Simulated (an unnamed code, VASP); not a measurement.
# The cost of calculations on ZnP2Te

The system is a crystal of composition ZnP2Te. A relaxation of cell and atoms at the r²SCAN+rVV10 level (4 atoms, 6×6×6 k mesh) finished in 49 min in VASP, with 1 MPI rank on an AMD EPYC (Zen 5).

Starting cell: 4 atoms, space group R3m, edges of 6.286 Å, angles of 40.5°, 23.59 Å³ per atom. Relaxation of cell and atoms, computed with VASP 6.6.1. Settings: plane waves to 550 eV with PAW (P, Te, Zn); a 6×6×6 k mesh; no spin polarisation. r²SCAN+rVV10 took 49 min with 1 MPI rank on an AMD EPYC (Zen 5). Result: relaxed volume 23.89 Å³/atom, no gap.

The time of r²SCAN+rVV10 includes a first relaxation with PBE, which took 8.1 min.

Starting cell: 16 atoms, space group P1, edges of 12.629, 12.515 and 6.290 Å, angles of 40.1°, 39.7° and 40.4°, 23.21 Å³ per atom. Relaxation of cell and atoms, run with the unnamed code. Settings: plane waves to 420 eV with PAW; a 2×2×6 k mesh; no spin polarisation; PBEsol. Result: relaxed volume 21.83 Å³/atom, no gap.

Each step of the r²SCAN+rVV10 run was launched with `mpirun -np 1 vasp_std > vasp.out`.

Each time is the wall time of a single run on a shared host, where other jobs can slow it. Results belong to these settings; their convergence is not shown here.
